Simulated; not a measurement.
# Timings for CH5BOSi: PBE, CCSD(T) and more

CH5BOSi has 9 atoms, and is taken here as neutral and with spin multiplicity 1. A run at the CCSD(T)/def2-TZVPP level (205 basis functions) needed 3.2 min, on 2 threads of an AMD EPYC 7571. Every run below took under five minutes.

Neighbour distances include: B–Si 1.98 Å, B–O 1.61 Å, B–C 1.43 Å, Si–H 1.56 Å. Single points, computed with an electronic-structure code. Settings: def2-TZVPP (205 functions). Each run used 2 threads of an AMD EPYC 7571.
- PBE-D4: 6.5 s; energy −430.32058 hartree
- r²SCAN-D4: 14 s; energy −430.52968 hartree
- B3LYP-D4: 9.6 s; energy −430.67999 hartree
- PBE0-D4: 11 s; energy −430.35267 hartree, HOMO–LUMO gap 3.48 eV
- ωB97M-V: 26 s; energy −430.55571 hartree
- CCSD(T) (8 frozen orbitals): 3.2 min; energy −429.90485 hartree, correlation energy −0.70097 hartree

At the same numerical settings on the same kind of machine, r²SCAN-D4 took about 2.1 times as long as PBE-D4, ωB97M-V about 4.0 times and CCSD(T) about 30 times.

The CCSD(T) run was launched with `dft run in.yaml --threads 2 --pin off --events-out ev --progress --plain --max-ram 4352MiB`.

Times are wall-clock times, each measured once on a shared host, where other jobs can slow it. The program was a development build of December 2026, and later builds may differ in speed. Unless noted, its times include a search for a lower state from other starts. Results belong to these settings; their convergence is not shown here.
